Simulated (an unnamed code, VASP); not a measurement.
# Al17O24: results and run times by method

The system is a supercell of composition Al17O24. A run at the HSE06 level (41 atoms, 1×1×1 shifted k mesh) needed 45 s in the unnamed code, on 8 threads of an Arm Neoverse V2.

Cell: 41 atoms, edges of 5.181, 10.361 and 10.361 Å, angles of 55.3°, 8.54 Å³ per atom. Single points with forces, computed with the unnamed code. Settings: spin-polarised; total moment held. Hardware for each run: 8 threads of an Arm Neoverse V2.

| Method | Basis | k mesh | Gap (eV) | Largest force (eV/Å) | Net moment (μB) | Wall time |
| --- | --- | --- | --- | --- | --- | --- |
| LDA | PAW (an earlier set), 420 eV | 1×1×1 shifted | 0.66 | 0.269 | 1.00 | 3.0 s |
| PBE | PAW (an earlier set), 420 eV | 2×2×2 shifted | 1.04 | 0.163 | 1.00 | 10 s |
| r²SCAN | PAW (an earlier set), 500 eV | 1×1×1 shifted | 1.72 | 0.325 | 1.00 | 8.4 s |
| HSE06 | PAW (an earlier set), 420 eV | 1×1×1 shifted | 2.27 | 0.347 | 1.00 | 45 s |

No ratio to PBE is drawn for r²SCAN or HSE06, since the runs differ in settings. The gap is 1.61 eV wider with HSE06 than with LDA.

Cell: 41 atoms, edges of 5.181, 10.361 and 10.361 Å, angles of 55.3°, 8.54 Å³ per atom. Its atoms' positions may differ from those above. Single points with forces, stress and populations, computed with VASP 6.6.1. Settings: plane waves to 520 eV with PAW (Al, O); a 1×1×1 k mesh; spin-polarised; total moment held.

| Method | Pressure (GPa) | Largest force (eV/Å) | Net moment (μB) | Hardware | Notes |
| --- | --- | --- | --- | --- | --- |
| PBE | 20.7 | 0.032 | 1.00 | 1 MPI rank, Intel Xeon |  |
| PBE0 | 12.5 | 0.327 | 1.00 | 1 × NVIDIA H100 + 1 MPI rank, AMD EPYC 7R13 (Zen 3) | PRECFOCK = Fast |

The HSE06 run was launched with `dft run input.yaml --threads 8 --pin off --max-ram 19783MiB --backend cpu --events-out ev --progress --plain --runs-dir out`.

Times are wall-clock times, each measured once on a shared host, where other jobs can slow it. The unnamed code was a development build of December 2026, and later builds may differ in speed. With spin, its times can include a search for a lower state. Gaps lie between the cell's highest filled and lowest empty level on the k mesh. The 1×1×1 and 2×2×2 meshes are coarse, and a denser one would cost more. The results hold for the settings shown, and need not be converged.
